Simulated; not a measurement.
# The cost of calculations on GaPO4

The system is a crystal of composition GaPO4. A relaxation of cell and atoms at the r²SCAN level (12 atoms, 5×5×4 k mesh) needed 42 s, on 8 threads of an Arm Neoverse V2.

Starting cell: 12 atoms, space group Cmcm, edges of 4.598, 4.598 and 6.050 Å, angles of 90°, 90° and 69.6°, 9.99 Å³ per atom. Relaxations of cell and atoms, computed with an electronic-structure code. Further output: fields on a grid. Settings: plane waves to 600 eV with PAW; a 5×5×4 k mesh; no spin polarisation.

| Method | Relaxed volume (Å³/atom) | Gap (eV) | Wall time | Hardware |
| --- | --- | --- | --- | --- |
| LDA | 9.99 | 3.52 | 54 s | 8 threads, Arm Neoverse N1 |
| PBEsol | 10.37 | 3.25 | 28 s | 8 threads, Arm Neoverse V2 |
| r²SCAN | 10.30 | 4.15 | 42 s | 8 threads, Arm Neoverse V2 |

No ratio to LDA is drawn for r²SCAN, since the runs differ in hardware. The cell relaxes to 10.30 Å³ per atom with r²SCAN, against 9.99 with LDA.

The r²SCAN run was launched with `dft run input.yaml --threads 8 --pin off --max-ram 16384MiB --backend cpu --events-out ev --progress --plain --runs-dir out`.

Times are wall-clock times, each measured once on a shared host, where other jobs can slow it. The times of the program are those of a development build of December 2026. Gaps are read on the k mesh, which can miss the band edges. Results belong to these settings; their convergence is not shown here.
